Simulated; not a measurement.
# What PBE and HSE06 cost for Ga64As63P

The system is a supercell of composition Ga64As63P. A run at the HSE06 level (128 atoms, 1×1×1 k mesh) finished in 83 s, on one NVIDIA H100 GPU and 4 threads of an AMD EPYC 7R13 (Zen 3), building on an earlier run. Every run below took under five minutes.

Cell: 128 atoms, edges of 16.023 Å, angles of 60°, 22.72 Å³ per atom. Single points with forces, run with an electronic-structure code. Settings: no spin polarisation. Each run used one NVIDIA H100 GPU and 4 threads of an AMD EPYC 7R13 (Zen 3).
- PBE (plane waves to 420 eV with PAW (an earlier set); 2×2×2 shifted mesh; started from an earlier run; also populations and analysis of states): 80 s; gap 1.09 eV, largest force 0.025 eV/Å
- r²SCAN (plane waves to 500 eV with PAW (an earlier set); 2×2×2 shifted mesh): 36 s; gap 1.46 eV, largest force 0.050 eV/Å
- HSE06 (plane waves to 420 eV with PAW (an earlier set); 1×1×1 mesh; started from an earlier run; also populations and analysis of states): 83 s; gap 1.42 eV, largest force 0.068 eV/Å

No ratio to PBE is drawn for r²SCAN or HSE06, since the runs differ in settings.

Times are wall-clock times, each measured once on a shared host, where other jobs can slow it. Other jobs may have used the GPU too. The program was a development build of December 2026, and later builds may differ in speed. Gaps lie between the cell's highest filled and lowest empty level on the k mesh. Results belong to these settings; their convergence is not shown here.
